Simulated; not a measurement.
# What PBE and r²SCAN cost for W2O

The system is a crystal of composition W2O. A run at the r²SCAN level (6 atoms, 12×12×4 k mesh) finished in 55 s, on 1 thread of an Arm Neoverse V1. Every run below took under five minutes.

Cell: 6 atoms, space group P3m1, edges of 2.820, 2.820 and 13.185 Å, angles of 90°, 90° and 120°, 15.13 Å³ per atom. Single points with forces and stress, run with an electronic-structure code. Settings: a 12×12×4 k mesh; no spin polarisation. Each one ran with 1 thread of an Arm Neoverse V1.
- PBE (plane waves to 420 eV with PAW; also bands on a path, DOS, Bader charges and populations): 2.8 min; no gap, pressure 0.0 GPa, largest force 0.000 eV/Å
- r²SCAN (plane waves to 500 eV with PAW): 55 s; no gap, pressure −4.6 GPa, largest force 0.448 eV/Å

No ratio is drawn from the two times, since the runs differ in settings.

The r²SCAN run was launched with `dft run input.yaml --threads 1 --pin off --max-ram 2560MiB --backend cpu --events-out ev --progress --plain --runs-dir out`.

Times are wall-clock times, each measured once on a shared host, where other jobs can slow it. The program was a development build of December 2026, and later builds may differ in speed. The results hold for the settings shown, and need not be converged.
